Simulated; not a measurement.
# In4P3N at 3 levels of theory: results, times and hardware

The system is a crystal of composition In4P3N. A run at the HSE06 level (8 atoms, 4×4×4 k mesh) needed 4.0 min, on 4 threads of an Arm Neoverse V1.

Cell: 8 atoms, space group R3m, edges of 13.387 Å, angles of 17.3°, 23.10 Å³ per atom. Single points with forces, stress and bands on a path, computed with an electronic-structure code. Settings: no spin polarisation. Each run used 4 threads of an Arm Neoverse V1.

| Method | Basis | k mesh | Gap (eV) | Pressure (GPa) | Largest force (eV/Å) | Wall time |
| --- | --- | --- | --- | --- | --- | --- |
| PBE | PAW, 420 eV | 8×8×8 | none | 2.0 | 0.103 | 22 s |
| r²SCAN | PAW, 500 eV | 8×8×8 | none | 0.0 | 0.022 | 35 s |
| HSE06 | PAW, 420 eV | 4×4×4 | none | −0.2 | 0.101 | 4.0 min |

No ratio to PBE is drawn for r²SCAN or HSE06, since the runs differ in settings.

Starting cell: 8 atoms, space group R3m, edges of 13.509 Å, angles of 17.3°, 23.76 Å³ per atom. Relaxation of cell and atoms, computed with an electronic-structure code. Further output: fields on a grid. Settings: plane waves to 500 eV with PAW; a 6×6×6 k mesh; no spin polarisation. r²SCAN took 85 s on 4 threads of an Arm Neoverse V1. Result: relaxed volume 23.10 Å³/atom, no gap.

The HSE06 run was launched with `dft run input.yaml --threads 4 --pin off --max-ram 6451MiB --backend cpu --events-out ev --progress --plain --runs-dir out`.

Times are wall-clock times, each measured once on a host shared with other jobs, which makes it rough. The program was a development build of December 2026, and later builds may differ in speed. The 4×4×4 mesh is coarse, and a denser one would cost more. Results belong to these settings; their convergence is not shown here.
